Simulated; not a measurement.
# CH6GaNSn at 2 levels of theory: results, times and hardware

CH6GaNSn has 10 atoms, and is taken here as neutral and with spin multiplicity 1. A run at the r²SCAN-D4/def2-SVP level (116 basis functions) took 1.4 s, on 2 threads of an Intel Xeon 6975P-C (Granite Rapids). Every run below took under ten seconds.

Neighbour distances include: Sn–N 2.32 Å, Ga–N 2.12 Å, C–N 1.46 Å, Sn–H 1.83 Å. Single points, run with an electronic-structure code. Each run used 2 threads of an Intel Xeon 6975P-C (Granite Rapids).

| Method | Basis | Energy (hartree) | HOMO–LUMO gap (eV) | Wall time | Notes |
| --- | --- | --- | --- | --- | --- |
| r²SCAN-D4 | def2-SVP (116 functions) | −2235.31680 | 3.23 | 1.4 s | no search from other starts; core potential |
| HF | STO-3G (61 functions) | −7958.72766 | – | 2.5 s |  |

No cost ratio is given, since the runs differ in settings.

The r²SCAN-D4/def2-SVP run was launched with `dft run input.yaml --threads 2 --pin off --max-ram 4350MiB --events-out events.jsonl --progress --plain --runs-dir runs`.

Times are wall-clock times, each measured once on a host shared with other jobs, which makes it rough. The times of the program are those of a development build of December 2026. Unless noted, its times include a search for a lower state from other starts. Results belong to these settings; their convergence is not shown here.
